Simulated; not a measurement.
# Timings for CH4B2F: PBE, CCSD(T) and more

CH4B2F has 8 atoms, and is taken here with a charge of +1 and with spin multiplicity 1. A run at the CCSD(T)/def2-TZVPP level (180 basis functions) needed 48 s, on 2 threads of an Arm Neoverse V1.

Neighbour distances: B–F 1.29 Å, B–C 1.44 to 1.64 Å, C–H 1.10 to 1.11 Å, B–H 1.18 to 1.19 Å. Single points, run with an electronic-structure code. Settings: def2-TZVPP (180 functions). Each one ran with 2 threads of an Arm Neoverse V1.

| Method | Energy (hartree) | Correlation energy (hartree) | HOMO–LUMO gap (eV) | Wall time | Notes |
| --- | --- | --- | --- | --- | --- |
| PBE-D4 | −189.59815 | – | – | 1.9 s |  |
| r²SCAN-D4 | −189.73441 | – | – | 3.7 s |  |
| B3LYP-D4 | −189.85671 | – | – | 3.0 s |  |
| PBE0-D4 | −189.61829 | – | 6.52 | 2.4 s |  |
| ωB97M-V | −189.76482 | – | – | 8.0 s |  |
| CCSD(T) | −189.45843 | −0.63103 | – | 48 s | 4 frozen orbitals |

With matching settings and hardware, r²SCAN-D4 took about 2.0 times as long as PBE-D4, ωB97M-V about 4.3 times and CCSD(T) about 26 times.

The CCSD(T) run was launched with `dft run in.yaml --threads 2 --pin off --events-out ev --progress --plain --max-ram 4352MiB`.

Each time is the wall time of a single run on a shared host, where other jobs can slow it. The times of the program are those of a development build of December 2026. Unless noted, its times include a search for a lower state from other starts. Results belong to these settings; their convergence is not shown here.
